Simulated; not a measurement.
How long does r²SCAN take for AlSiN2HCl?

AlSiN2HCl has 6 atoms, and is taken here as neutral and with spin multiplicity 2. A run at the r²SCAN-D4/def2-SVP level (87 basis functions) took 1.7 s, on 2 threads of an Intel Xeon 6975P-C (Granite Rapids). Every run below took under ten seconds.

Neighbour distances include: Al–Cl 2.01 Å, Al–Si 2.47 Å, Si–N 1.69 Å, Al–N 1.85 Å. Single points, run with an electronic-structure code. Settings: unrestricted. Each one ran with 2 threads of an Intel Xeon 6975P-C (Granite Rapids).

Method     Basis                    Energy (hartree)  Wall time  Notes
r²SCAN-D4  def2-SVP (87 functions)  −1101.71633       1.7 s      no search from other starts
HF         STO-3G (38 functions)    −1087.30977       0.34 s

No cost ratio is given, since the runs differ in settings. ⟨S²⟩ of the unrestricted determinant reaches 1.19, against 0.75 for a pure spin state.

The r²SCAN-D4/def2-SVP run was launched with:
    dft run input.yaml --threads 2 --pin off --max-ram 4350MiB --events-out events.jsonl --progress --plain --runs-dir runs

Times are wall-clock times, each measured once on a host shared with other jobs, which makes it rough. The program was a development build of December 2026, and later builds may differ in speed. Unless noted, its times include a search for a lower state from other starts. Results belong to these settings; their convergence is not shown here.
